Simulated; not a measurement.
# What PBE and CCSDT(Q) cost for B2Ge

B2Ge has 3 atoms, and is taken here with a charge of +1 and with spin multiplicity 2. A run at the CCSDT(Q)/cc-pVTZ level (103 basis functions) needed 52 s, on one NVIDIA H100 GPU and 2 threads of an AMD EPYC 7R13 (Zen 3). Every run below took under a minute.

Neighbour distances: B–Ge 1.94 Å, B–B 1.54 Å. Single points, computed with an electronic-structure code.

| Method | Basis | Energy (hartree) | Correlation energy (hartree) | Wall time | Hardware | Notes |
| --- | --- | --- | --- | --- | --- | --- |
| BLYP | cc-pVTZ (103 functions) | −2126.27923 | – | 22 s | 1 × NVIDIA H100 + 2 threads, AMD EPYC 7R13 (Zen 3) | unrestricted |
| PBE | cc-pVTZ (103 functions) | −2125.82947 | – | 13 s | 1 × NVIDIA H100 + 2 threads, AMD EPYC 7R13 (Zen 3) | unrestricted |
| r²SCAN | cc-pVTZ (103 functions) | −2126.18264 | – | 29 s | 1 × NVIDIA H100 + 2 threads, AMD EPYC 7R13 (Zen 3) | unrestricted |
| HF | cc-pVTZ (103 functions) | −2124.33079 | – | 23 s | 1 thread, AMD EPYC 7R13 (Zen 3) | unrestricted |
| B3LYP | cc-pVTZ (103 functions) | −2126.27806 | – | 15 s | 1 × NVIDIA H100 + 2 threads, AMD EPYC 7R13 (Zen 3) | unrestricted |
| PBE0 | cc-pVTZ (103 functions) | −2125.88867 | – | 19 s | 1 × NVIDIA H100 + 2 threads, AMD EPYC 7R13 (Zen 3) | unrestricted |
| ωB97M-V | cc-pVTZ (103 functions) | −2126.08598 | – | 20 s | 1 × NVIDIA H100 + 2 threads, AMD EPYC 7R13 (Zen 3) | unrestricted |
| B2PLYP | cc-pVTZ (103 functions) | −2125.75994 | – | 47 s | 1 × NVIDIA H100 + 2 threads, AMD EPYC 7R13 (Zen 3) | 16 frozen orbitals; unrestricted |
| RPA@PBE | cc-pVTZ (103 functions) | −2124.67645 | −0.38639 | 33 s | 1 × NVIDIA H100 + 2 threads, AMD EPYC 7R13 (Zen 3) | 16 frozen orbitals; unrestricted |
| MRCISD+Q(9,9) | cc-pVDZ (55 functions) | −2124.42238 | – | 28 s | 1 thread, Arm Neoverse V2 | frozen core; restricted open-shell |
| CCSD(T) | cc-pVTZ (103 functions) | −2124.53138 | −0.23816 | 35 s | 1 × NVIDIA H100 + 2 threads, AMD EPYC 7R13 (Zen 3) | 16 frozen orbitals; restricted open-shell |
| CCSDT(Q) | cc-pVTZ (103 functions) | −2124.53795 | −0.24473 | 52 s | 1 × NVIDIA H100 + 2 threads, AMD EPYC 7R13 (Zen 3) | 16 frozen orbitals; restricted open-shell |

No ratio to PBE/cc-pVTZ is drawn for the higher levels, because of different hardware or settings or searches for a lower state. ⟨S²⟩ of the unrestricted determinant reaches 1.77, against 0.75 for a pure spin state. CCSDT(Q)/cc-pVTZ lies 6.57 millihartree below CCSD(T)/cc-pVTZ.

The CCSDT(Q)/cc-pVTZ run was launched with `dft run in.yaml --threads 2 --pin off --events-out ev --progress --plain --max-ram 24576MiB --backend cuda --devices 0, --max-vram 18GiB`.

Each time is the wall time of a single run on a host shared with other jobs, which makes it rough. Other jobs may have used the GPU too. The program was a development build of December 2026, and later builds may differ in speed. Unless noted, its times include a search for a lower state from other starts. The results hold for the settings shown, and need not be converged.
